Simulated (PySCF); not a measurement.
# C3H4NS: results and run times by method

C3H4NS (SMILES C=NC(=C)[S-]) has 9 atoms, and is taken here with a charge of −1 and with spin multiplicity 1. An NMR calculation at the PBE0/pcSseg-1 level (112 basis functions) took 7.0 s in PySCF, on 1 thread of an Intel Xeon 6975P-C (Granite Rapids). Every run below took under a minute.

Neighbour distances: C–S 1.72 Å, C–N 1.26 to 1.40 Å, C–C 1.35 Å, C–H 1.08 to 1.09 Å. NMR calculations, run with PySCF 2.14.0 (with in-house routines). Settings: density fitting. Hardware for each run: 1 thread of an Intel Xeon 6975P-C (Granite Rapids).

| Method | Basis | Mean C shielding (ppm) | Mean H shielding (ppm) | HOMO–LUMO gap (eV) | Wall time | Notes |
| --- | --- | --- | --- | --- | --- | --- |
| BLYP | pcseg-1 (94 functions) | 48.3 | 25.85 | 1.87 | 7.2 s | also field gradients and a triplet excitation |
| B97-2 | cc-pVTZ (210 functions) | 47.8 | 25.50 | 3.47 | 11 s |  |
| PBE0 | pcSseg-1 (112 functions) | 41.1 | 25.57 | 3.70 | 7.0 s | also field gradients and a triplet excitation |

No ratio to BLYP/pcseg-1 is drawn for B97-2/cc-pVTZ or PBE0/pcSseg-1, since the runs differ in settings.

Times are wall-clock times, each measured once on a host shared with other jobs, which makes it rough. The results hold for the settings shown, and need not be converged.
